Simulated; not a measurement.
CH6NSi: results and run times by method

CH6NSi has 9 atoms, and is taken here with a charge of −1 and with spin multiplicity 1. A run at the CCSD(T)/def2-TZVPPD level (224 basis functions) needed 82 s, on 2 threads of an AMD EPYC 7R13 (Zen 3). Every run below took under five minutes.

Neighbour distances include: Si–N 1.82 Å, Si–C 1.95 Å, Si–H 1.56 Å, N–H 1.01 to 1.02 Å. Single points, run with an electronic-structure code. Settings: def2-TZVPPD (224 functions). Hardware for each run: 2 threads of an AMD EPYC 7R13 (Zen 3).

Method     Energy (hartree)  Correlation energy (hartree)  HOMO–LUMO gap (eV)  Wall time  Notes
PBE-D4     −385.75211        –                             –                   2.9 s
r²SCAN-D4  −385.93780        –                             –                   5.5 s
B3LYP-D4   −386.06532        –                             –                   4.0 s
PBE0-D4    −385.78860        –                             3.77                4.3 s
ωB97M-V    −385.94905        –                             –                   12 s
CCSD(T)    −385.38180        −0.60560                      –                   82 s       7 frozen orbitals

On like hardware and at like settings, r²SCAN-D4 took about 1.9 times as long as PBE-D4, ωB97M-V about 4.1 times and CCSD(T) about 28 times. The highest filled level lies above zero in at least one run, where the extra charge is then held only by the finite basis.

The CCSD(T) run was launched with:
    dft run in.yaml --threads 2 --pin off --events-out ev --progress --plain --max-ram 4352MiB

Times are wall-clock times, each measured once on a shared host, where other jobs can slow it. The times of the program are those of a development build of December 2026. Unless noted, its times include a search for a lower state from other starts. Results belong to these settings; their convergence is not shown here.
